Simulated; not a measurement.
# How long does LC-ωPBE take for CH2FGaS?

CH2FGaS has 6 atoms, and is taken here with a charge of +1 and with spin multiplicity 2. A run at the LC-ωPBE/cc-pVTZ level (165 basis functions) needed 15 s, on 2 threads of an Arm Neoverse V1. Every run below took under a minute.

Neighbour distances: Ga–F 1.82 Å, C–S 1.60 Å, C–H 1.09 Å. No bond of normal length joins GaF and CH2S, which come within 2.06 Å. Single points, run with an electronic-structure code. Each one ran with 2 threads of an Arm Neoverse V1.

| Method | Basis | Energy (hartree) | Wall time | Notes |
| --- | --- | --- | --- | --- |
| PBE-D3(BJ) | x2c-TZVPPall (180 functions) | −2481.62135 | 23 s | unrestricted |
| B97M-V | def2-mTZVPP (116 functions) | −2461.45168 | 28 s | restricted open-shell |
| LC-ωPBE | cc-pVTZ (165 functions) | −2461.52907 | 15 s | restricted open-shell; also forces |

No ratio to PBE-D3(BJ)/x2c-TZVPPall is drawn for B97M-V/def2-mTZVPP or LC-ωPBE/cc-pVTZ, since the runs differ in settings.

The LC-ωPBE/cc-pVTZ run was launched with `dft run in.yaml --threads 2 --pin off --events-out ev --progress --plain --max-ram 4352MiB`.

Each time is the wall time of a single run on a host shared with other jobs, which makes it rough. The times of the program are those of a development build of December 2026. Unless noted, its times include a search for a lower state from other starts. The results hold for the settings shown, and need not be converged.
